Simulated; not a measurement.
# C2HBCl: results and run times by method

C2HBCl has 5 atoms, and is taken here as neutral and with spin multiplicity 2. A run at the CCSD(T)/def2-TZVPP level (149 basis functions) took 43 s, on 2 threads of an Arm Neoverse V1.

Neighbour distances: C–Cl 1.72 Å, C–C 1.31 Å, B–C 1.36 Å, C–H 1.09 Å. Single points, computed with an electronic-structure code. Settings: def2-TZVPP (149 functions); unrestricted. Hardware for each run: 2 threads of an Arm Neoverse V1.

| Method | Energy (hartree) | Correlation energy (hartree) | Wall time | Notes |
| --- | --- | --- | --- | --- |
| PBE-D4 | −561.40689 | – | 7.5 s |  |
| r²SCAN-D4 | −561.63829 | – | 8.0 s |  |
| B3LYP-D4 | −561.75271 | – | 4.9 s |  |
| PBE0-D4 | −561.44564 | – | 4.8 s |  |
| ωB97M-V | −561.65754 | – | 18 s |  |
| CCSD(T) | −560.99074 | −0.60976 | 43 s | 8 frozen orbitals |

No ratio to PBE-D4 is drawn for the higher levels, because of different settings or searches for a lower state. ⟨S²⟩ of the unrestricted determinant reaches 1.12, against 0.75 for a pure spin state. The T1 diagnostic reaches 0.045, so coupled cluster is less dependable here than usual.

The CCSD(T) run was launched with `dft run in.yaml --threads 2 --pin off --events-out ev --progress --plain --max-ram 4352MiB`.

Each time is the wall time of a single run on a shared host, where other jobs can slow it. The program was a development build of December 2026, and later builds may differ in speed. Unless noted, its times include a search for a lower state from other starts. Results belong to these settings; their convergence is not shown here.
